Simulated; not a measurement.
# GeH3F3 at 2 levels of theory: results, times and hardware

GeH3F3 has 7 atoms, and is taken here as neutral and with spin multiplicity 1. A geometry optimisation at the PBE0-D4/def2-SVP level (89 basis functions) finished in 37 s, on 2 threads of an Arm Neoverse V1. Every run below took under a minute.

Neighbour distances at the start: Ge–F 1.73 Å, Ge–H 1.52 to 1.54 Å, F–H 0.92 Å. No bond of normal length joins GeH2F2 and HF, which come within 1.87 Å. Geometry optimisation, run with an electronic-structure code. Settings: def2-SVP (89 functions). PBE0-D4 took 37 s on 2 threads of an Arm Neoverse V1. Result: energy −2377.35645 hartree, dipole 1.20 D.

Neighbour distances at the start: Ge–F 1.75 Å, Ge–H 1.54 to 1.55 Å, F–H 0.93 Å. No bond of normal length joins GeH2F2 and HF, which come within 1.86 Å. Geometry optimisation, run with an electronic-structure code. Settings: def2-SVP (89 functions). PBE took 24 s on 2 threads of an Arm Neoverse V1. Result: energy −2377.29675 hartree, dipole 1.11 D.

The PBE0-D4 run was launched with `dft run input.yaml --threads 2 --pin off --max-ram 3072MiB --backend cpu --events-out ev --progress --plain --runs-dir out`.

Times are wall-clock times, each measured once on a shared host, where other jobs can slow it. The program was a development build of December 2026, and later builds may differ in speed. Unless noted, its times include a search for a lower state from other starts. Results belong to these settings; their convergence is not shown here.
